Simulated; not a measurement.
# GeSiP: results and run times by method

GeSiP has 3 atoms, and is taken here as neutral and with spin multiplicity 4, which need not be its ground state. A run at the CCSDT(Q)/cc-pVTZ level (111 basis functions) took 50 s, on one NVIDIA H100 GPU and 2 threads of an AMD EPYC 7R13 (Zen 3). Every run below took under five minutes.

Neighbour distances: Ge–P 2.45 Å, Ge–Si 2.25 Å, Si–P 2.25 Å. Single points, run with an electronic-structure code.

| Method | Basis | Energy (hartree) | Correlation energy (hartree) | Dipole (D) | Wall time | Hardware | Notes |
| --- | --- | --- | --- | --- | --- | --- | --- |
| PBE | cc-pVTZ (111 functions) | −2707.20326 | – | – | 9.5 s | 1 × NVIDIA H100 + 2 threads, AMD EPYC 7R13 (Zen 3) | unrestricted |
| revPBE | cc-pVTZ (111 functions) | −2707.53695 | – | – | 24 s | 1 × NVIDIA H100 + 2 threads, AMD EPYC 7R13 (Zen 3) | unrestricted |
| r²SCAN | cc-pVTZ (111 functions) | −2707.75199 | – | 1.03 | 14 s | 1 × NVIDIA H100 + 2 threads, AMD EPYC 7R13 (Zen 3) | unrestricted; also forces |
| HF | cc-pVTZ (111 functions) | −2705.01519 | – | – | 24 s | 1 thread, AMD EPYC 7R13 (Zen 3) | unrestricted |
| B3LYP | cc-pVTZ (111 functions) | −2707.88785 | – | – | 6.5 s | 1 × NVIDIA H100 + 2 threads, AMD EPYC 7R13 (Zen 3) | unrestricted |
| PBE0 | cc-pVTZ (111 functions) | −2707.30105 | – | 1.08 | 13 s | 1 × NVIDIA H100 + 2 threads, AMD EPYC 7R13 (Zen 3) | unrestricted; also forces |
| ωB97M-V | cc-pVTZ (111 functions) | −2707.65422 | – | 1.14 | 14 s | 1 × NVIDIA H100 + 2 threads, AMD EPYC 7R13 (Zen 3) | unrestricted; also forces |
| B2PLYP | cc-pVTZ (111 functions) | −2707.15476 | – | – | 15 s | 1 × NVIDIA H100 + 2 threads, AMD EPYC 7R13 (Zen 3) | 24 frozen orbitals; unrestricted |
| MP2 | cc-pVDZ (63 functions) | −2705.15156 | −0.23040 | – | 60 s | 1 thread, AMD EPYC | 24 frozen orbitals; unrestricted; also forces |
| RPA@PBE | cc-pVTZ (111 functions) | −2705.52344 | −0.56009 | – | 30 s | 1 × NVIDIA H100 + 2 threads, AMD EPYC 7R13 (Zen 3) | 24 frozen orbitals; unrestricted |
| SC-NEVPT2(5,7) | STO-3G (36 functions) | −2674.20923 | – | – | 37 s | 1 thread, AMD EPYC | frozen core; restricted open-shell; density fitting |
| CCSD | 6-31G (55 functions) | −2704.66256 | −0.16851 | – | 4.6 s | 1 thread, AMD EPYC | 24 frozen orbitals; restricted open-shell; no search from other starts |
| CCSDT(Q) | cc-pVTZ (111 functions) | −2705.37468 | −0.35949 | – | 50 s | 1 × NVIDIA H100 + 2 threads, AMD EPYC 7R13 (Zen 3) | 24 frozen orbitals; unrestricted |

No ratio to PBE/cc-pVTZ is drawn for the higher levels, because of different hardware or settings or searches for a lower state. ⟨S²⟩ of the unrestricted determinant reaches 4.06, against 3.75 for a pure spin state. The T1 diagnostic reaches 0.086, so coupled cluster is less dependable here than usual.

The CCSDT(Q)/cc-pVTZ run was launched with `dft run in.yaml --threads 2 --pin off --events-out ev --progress --plain --max-ram 24576MiB --backend cuda --devices 0, --max-vram 18GiB`.

Each time is the wall time of a single run on a host shared with other jobs, which makes it rough. Other jobs may have used the GPU too. The times of the program are those of a development build of December 2026. Unless noted, its times include a search for a lower state from other starts. The results hold for the settings shown, and need not be converged.
